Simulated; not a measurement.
# The cost of calculations on InBH3F

InBH3F has 6 atoms, and is taken here as neutral and with spin multiplicity 1. A run at the CCSD(T)/def2-TZVPP level (154 basis functions) needed 37 s, on 2 threads of an Arm Neoverse V2.

Neighbour distances: In–B 2.39 Å, F–H 0.94 Å, B–H 1.20 Å. No bond of normal length joins InBH2 and HF, which come within 2.53 Å. Single points, run with an electronic-structure code. Settings: def2-TZVPP (154 functions); core potential. Hardware for each run: 2 threads of an Arm Neoverse V2.
- PBE-D4: 1.6 s; energy −316.48945 hartree
- r²SCAN-D4: 3.3 s; energy −316.63091 hartree
- B3LYP-D4: 1.8 s; energy −316.71647 hartree
- PBE0-D4: 1.8 s; energy −316.49427 hartree, HOMO–LUMO gap 2.69 eV
- ωB97M-V: 6.0 s; energy −316.52615 hartree
- CCSD(T) (6 frozen orbitals): 37 s; energy −315.75935 hartree, correlation energy −0.67710 hartree

With matching settings and hardware, r²SCAN-D4 took about 2.0 times as long as PBE-D4, ωB97M-V about 3.8 times and CCSD(T) about 23 times.

The CCSD(T) run was launched with `dft run in.yaml --threads 2 --pin off --events-out ev --progress --plain --max-ram 4352MiB`.

Each time is the wall time of a single run on a shared host, where other jobs can slow it. The program was a development build of December 2026, and later builds may differ in speed. Unless noted, its times include a search for a lower state from other starts. The results hold for the settings shown, and need not be converged.
